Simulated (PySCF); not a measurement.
# What BLYP and PBE0 cost for C4H5N2

C4H5N2 (SMILES N#CCCC#[NH+]) has 11 atoms, and is taken here with a charge of +1 and with spin multiplicity 1. A run at the PBE0-D3(BJ)/def2-TZVP level (216 basis functions) took 12 s in PySCF, on 1 thread of an AMD EPYC 7R43 (Zen 3). Every run below took under a minute.

Neighbour distances: C–N 1.15 to 1.16 Å, C–C 1.44 to 1.55 Å, N–H 1.02 Å, C–H 1.10 to 1.11 Å. Single points, computed with PySCF 2.14.0 (with in-house routines). Settings: def2-TZVP (216 functions); density fitting. Each run used 1 thread of an AMD EPYC 7R43 (Zen 3).

| Method | Energy (hartree) | HOMO–LUMO gap (eV) | Wall time |
| --- | --- | --- | --- |
| BLYP-D3(BJ) | −264.63507 | 3.82 | 37 s |
| r²SCAN-D3(BJ) | −264.54423 | 4.37 | 47 s |
| LC-ωPBE | −264.50529 | 11.60 | 37 s |
| PBE0-D3(BJ) | −264.38684 | 6.29 | 12 s |

At the same numerical settings on the same kind of machine, PBE0-D3(BJ) took about 0.31 times as long as BLYP-D3(BJ). A ratio under one can come from fewer iterations or a quieter host. No ratio to BLYP-D3(BJ) is drawn for r²SCAN-D3(BJ), since the runs differ in settings.

Each time is the wall time of a single run on a host shared with other jobs, which makes it rough. Results belong to these settings; their convergence is not shown here.
